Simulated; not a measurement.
Timings for LiSn7O15: PBE and PBE0

The system is a supercell of composition LiSn7O15. A run at the PBE0 level (23 atoms, 1×1×1 shifted k mesh) finished in 44 s, on 8 threads of an Intel Xeon 6975P-C (Granite Rapids), building on an earlier run. Every run below took under a minute.

Cell: 23 atoms, edges of 6.827, 6.827 and 6.476 Å, angles of 90°, 13.12 Å³ per atom. Single points with forces, run with an electronic-structure code. Settings: plane waves to 420 eV with PAW (an earlier set); a 1×1×1 shifted k mesh; spin-polarised; total moment held. Each run used 8 threads of an Intel Xeon 6975P-C (Granite Rapids).

Method  Gap (eV)  Largest force (eV/Å)  Net moment (μB)  Wall time  Notes
PBE     0.17      2.820                 1.00             2.4 s
PBE0    1.49      3.778                 1.00             44 s       started from an earlier run

No cost ratio is given, since the runs differ in settings. From PBE to PBE0 the gap goes from 0.17 to 1.49 eV. At one k point in this cell, the results of PBE0 may be off. The forces show that the atoms are well away from equilibrium.

The PBE0 run was launched with:
    dft run input.yaml --threads 8 --pin off --max-ram 18841MiB --backend cpu --events-out ev --progress --plain --runs-dir out

Each time is the wall time of a single run on a host shared with other jobs, which makes it rough. The times of the program are those of a development build of December 2026. With spin, its times can include a search for a lower state. Gaps lie between the cell's highest filled and lowest empty level on the k mesh. The 1×1×1 mesh is coarse, and a denser one would cost more. The results hold for the settings shown, and need not be converged.
